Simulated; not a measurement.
# What PBE and r²SCAN cost for La3Os

The system is a crystal of composition La3Os. A relaxation of cell and atoms at the r²SCAN level (16 atoms, 6×4×6 k mesh) took 24 min, on 4 threads of an Arm Neoverse V1.

Starting cell: 16 atoms, space group Pnma, edges of 7.491, 10.117 and 6.618 Å, angles of 90°, 31.35 Å³ per atom. Relaxations of cell and atoms, computed with an electronic-structure code. Settings: a 6×4×6 k mesh; no spin polarisation.
- PBE (plane waves to 420 eV with PAW): 3.9 min on 4 threads of an Intel Xeon Platinum 8488C (Sapphire Rapids); relaxed volume 31.23 Å³/atom, no gap
- r²SCAN (plane waves to 500 eV with PAW): 24 min on 4 threads of an Arm Neoverse V1; relaxed volume 31.39 Å³/atom, no gap

No cost ratio is given, since the runs differ in hardware and settings.

The r²SCAN run was launched with `dft run input.yaml --threads 4 --pin off --max-ram 8192MiB --backend cpu --events-out ev --progress --plain --runs-dir out`.

Times are wall-clock times, each measured once on a shared host, where other jobs can slow it. The program was a development build of December 2026, and later builds may differ in speed. Results belong to these settings; their convergence is not shown here.
